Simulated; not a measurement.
# Timings for Li6N2: BLYP, CCSD(T) and more

Li6N2 has 8 atoms, and is taken here as neutral and with spin multiplicity 1. A run at the CCSD(T)/def2-TZVPP level (176 basis functions) finished in 41 s, on 4 threads of an Arm Neoverse V2, building on an earlier run.

Neighbour distances: Li–N 1.75 to 1.92 Å, Li–Li 2.14 to 3.13 Å. Single points, computed with an electronic-structure code. Settings: no search from other starts; started from an earlier run. Hardware for each run: 4 threads of an Arm Neoverse V2.
- BLYP-D4 (def2-TZVP, 146 functions): 1.3 s; energy −154.69886 hartree, HOMO–LUMO gap 0.92 eV
- revPBE-D4 (def2-TZVP, 146 functions): 1.2 s; energy −154.67600 hartree, HOMO–LUMO gap 0.98 eV
- r²SCAN-D4 (def2-TZVP, 146 functions): 2.2 s; energy −154.61537 hartree, HOMO–LUMO gap 1.32 eV
- PBE0-D4 (def2-TZVP, 146 functions): 1.8 s; energy −154.45185 hartree, HOMO–LUMO gap 2.40 eV
- CCSD(T) (def2-TZVPP, 176 functions; 2 frozen orbitals): 41 s; energy −154.39929 hartree, correlation energy −0.79583 hartree

No ratio to BLYP-D4/def2-TZVP is drawn for r²SCAN-D4/def2-TZVP, PBE0-D4/def2-TZVP or CCSD(T)/def2-TZVPP, because of different settings or a start from an earlier run.

The CCSD(T)/def2-TZVPP run was launched with `dft run in.yaml --threads 4 --pin off --events-out ev --progress --plain --max-ram 3916MiB`.

Times are wall-clock times, each measured once on a host shared with other jobs, which makes it rough. The program was a development build of December 2026, and later builds may differ in speed. Results belong to these settings; their convergence is not shown here.
